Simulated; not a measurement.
# SiPNH4: results and run times by method

SiPNH4 (SMILES [NH+]#[P][SiH3]) has 7 atoms, and is taken here with a charge of +1 and with spin multiplicity 2. A run at the r²SCAN-D4/def2-SVP level (70 basis functions) took 1.7 s, on 1 thread of an Intel Xeon 6975P-C (Granite Rapids). Every run below took under ten seconds.

Neighbour distances: Si–P 2.51 Å, P–N 1.51 Å, Si–H 1.46 Å, N–H 1.00 Å. Single points, computed with an electronic-structure code. Settings: unrestricted. Hardware for each run: 1 thread of an Intel Xeon 6975P-C (Granite Rapids).
- r²SCAN-D4 (def2-SVP, 70 functions; no search from other starts): 1.7 s; energy −687.32583 hartree
- HF (STO-3G, 27 functions): 0.36 s; energy −678.34527 hartree

No ratio is drawn from the two times, since the runs differ in settings. ⟨S²⟩ of the unrestricted determinant reaches 1.07, against 0.75 for a pure spin state.

The r²SCAN-D4/def2-SVP run was launched with `dft run input.yaml --threads 1 --pin off --max-ram 2610MiB --events-out events.jsonl --progress --plain --runs-dir runs`.

Each time is the wall time of a single run on a shared host, where other jobs can slow it. The times of the program are those of a development build of December 2026. Unless noted, its times include a search for a lower state from other starts. Results belong to these settings; their convergence is not shown here.
